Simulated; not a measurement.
GaAlSiH4: results and run times by method

GaAlSiH4 has 7 atoms, and is taken here as neutral and with spin multiplicity 1. A run at the r²SCAN-D4/def2-SVP level (88 basis functions) finished in 5.1 s, on 1 thread of an Arm Neoverse N1.

Neighbour distances: Ga–Si 2.64 Å, Al–Si 2.43 Å, Si–H 1.57 Å, Al–H 1.56 to 1.57 Å. No bond of normal length joins GaAlSiH3 and H, which come within 1.99 Å. Single points, run with an electronic-structure code. Each run used 1 thread of an Arm Neoverse N1.

Method     Basis                    Energy (hartree)  HOMO–LUMO gap (eV)  Wall time  Notes
r²SCAN-D4  def2-SVP (88 functions)  −2458.60429       1.46                5.1 s      no search from other starts
HF         STO-3G (40 functions)    −2427.58972       –                   3.3 s

No ratio is drawn from the two times, since the runs differ in settings.

The r²SCAN-D4/def2-SVP run was launched with:
    dft run input.yaml --threads 1 --pin off --max-ram 2610MiB --events-out events.jsonl --progress --plain --runs-dir runs

Each time is the wall time of a single run on a host shared with other jobs, which makes it rough. The times of the program are those of a development build of December 2026. Unless noted, its times include a search for a lower state from other starts. The results hold for the settings shown, and need not be converged.
